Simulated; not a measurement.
# In3Ga5N8: results and run times by method

The system is a periodic cell of composition In3Ga5N8. A run at the r²SCAN level (96 atoms, 1×1×1 shifted k mesh) needed 8.7 s, on one NVIDIA H100 GPU and 4 threads of an AMD EPYC 7R13 (Zen 3). Every run below took under a minute.

Cell: 96 atoms, space group P1, edges of 9.931, 11.554 and 10.716 Å, angles of 90°, 12.81 Å³ per atom. Single point with forces, populations, fields on a grid and analysis of states, run with an electronic-structure code. Settings: plane waves to 500 eV with PAW; a 1×1×1 shifted k mesh; no spin polarisation; symmetry off. r²SCAN took 8.7 s on one NVIDIA H100 GPU and 4 threads of an AMD EPYC 7R13 (Zen 3). Result: gap 2.23 eV, largest force 0.068 eV/Å.

Starting cell: 96 atoms, space group P1, edges of 9.952, 11.492 and 10.773 Å, angles of 90°, 12.83 Å³ per atom. Relaxation of the atoms and part of the cell, computed with an electronic-structure code. Further output: populations. Settings: plane waves to 420 eV with PAW; a 1×1×1 shifted k mesh; no spin polarisation; symmetry off. PBEsol took 13 s on one NVIDIA H100 GPU and 4 threads of an AMD EPYC 7R13 (Zen 3). Result: relaxed volume 12.81 Å³/atom, gap 1.88 eV.

The r²SCAN run was launched with `dft run in.yaml --threads 4 --pin off --max-ram 42750MiB --runs-dir r --events-out ev --progress --plain --backend cuda --devices 0, --max-vram 37GiB`.

Times are wall-clock times, each measured once on a shared host, where other jobs can slow it. Other jobs may have used the GPU too. The program was a development build of December 2026, and later builds may differ in speed. Gaps are read on the k mesh, which can miss the band edges. The results hold for the settings shown, and need not be converged.
